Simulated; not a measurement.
# Timings for Mo4Te8: PBE, r²SCAN and more

The system is a slab of composition Mo4Te8. A relaxation of the atoms and part of the cell at the r²SCAN level (12 atoms, 9×9×1 k mesh) finished in 12 min, on 8 threads of an Intel Xeon at 2.5 GHz (Skylake/Cascade Lake).

Starting cell: 12 atoms, edges of 3.498, 3.498 and 74.375 Å, angles of 90°, 90° and 120°. Relaxations of the atoms and part of the cell, run with an electronic-structure code. Settings: a 9×9×1 k mesh; no spin polarisation. Hardware for each run: 8 threads of an Intel Xeon at 2.5 GHz (Skylake/Cascade Lake).
- LDA (plane waves to 420 eV with PAW): 2.4 min; gap 0.81 eV
- PBE (plane waves to 420 eV with PAW; also fields on a grid): 6.2 min; gap 1.04 eV
- r²SCAN (plane waves to 500 eV with PAW; also fields on a grid): 12 min; gap 1.08 eV

No ratio to PBE is drawn for r²SCAN, since the runs differ in settings.

The r²SCAN run was launched with `dft run input.yaml --threads 8 --pin off --max-ram 22528MiB --backend cpu --events-out ev --progress --plain --runs-dir out`.

Times are wall-clock times, each measured once on a host shared with other jobs, which makes it rough. The times of the program are those of a development build of December 2026. Gaps lie between the cell's highest filled and lowest empty level on the k mesh. Results belong to these settings; their convergence is not shown here.
